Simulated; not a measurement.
# What RPBE and r²SCAN cost for Ti27AlC3N27H9

The system is a slab of composition Ti27AlC3N27H9. A run at the r²SCAN+rVV10 level (67 atoms, 3×3×1 k mesh) needed 13 s, on one NVIDIA H100 GPU and 4 threads of an AMD EPYC 7R13 (Zen 3).

Cell: 67 atoms, edges of 8.994, 8.994 and 19.740 Å, angles of 90°. Single points with forces, run with an electronic-structure code. Settings: a 3×3×1 k mesh; no spin polarisation. Each run used one NVIDIA H100 GPU and 4 threads of an AMD EPYC 7R13 (Zen 3).

| Method | Basis | Gap (eV) | Largest force (eV/Å) | Wall time |
| --- | --- | --- | --- | --- |
| RPBE | PAW, 420 eV | none | 2.147 | 8.3 s |
| revPBE-D3(BJ) | PAW, 420 eV | none | 2.557 | 8.4 s |
| r²SCAN+rVV10 | PAW, 500 eV | none | 2.325 | 13 s |

No ratio to RPBE is drawn for r²SCAN+rVV10, since the runs differ in settings. The forces show that the atoms are well away from equilibrium.

Each time is the wall time of a single run on a host shared with other jobs, which makes it rough. Other jobs may have used the GPU too. The times of the program are those of a development build of December 2026. The results hold for the settings shown, and need not be converged.
